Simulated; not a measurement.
C4H2N2OSe: results and run times by method

C4H2N2OSe (SMILES N#Cc1cc([SeH])no1) has 10 atoms, and is taken here as neutral and with spin multiplicity 1. A run at the r²SCAN-D4/def2-SVP level (140 basis functions) needed 1.9 s, on 4 threads of an Arm Neoverse V1.

Neighbour distances include: C–Se 1.87 Å, N–O 1.34 Å, C–O 1.35 Å, C–N 1.15 to 1.31 Å. Single points, computed with an electronic-structure code. Each run used 4 threads of an Arm Neoverse V1.

Method     Basis                     Energy (hartree)  Wall time  Notes
r²SCAN-D4  def2-SVP (140 functions)  −2739.08529       1.9 s      no search from other starts
HF         STO-3G (55 functions)     −2705.59074       0.24 s

No ratio is drawn from the two times, since the runs differ in settings.

The r²SCAN-D4/def2-SVP run was launched with:
    dft run input.yaml --threads 4 --pin off --max-ram 7830MiB --events-out events.jsonl --progress --plain --runs-dir runs

Times are wall-clock times, each measured once on a shared host, where other jobs can slow it. The times of the program are those of a development build of December 2026. Unless noted, its times include a search for a lower state from other starts. Results belong to these settings; their convergence is not shown here.
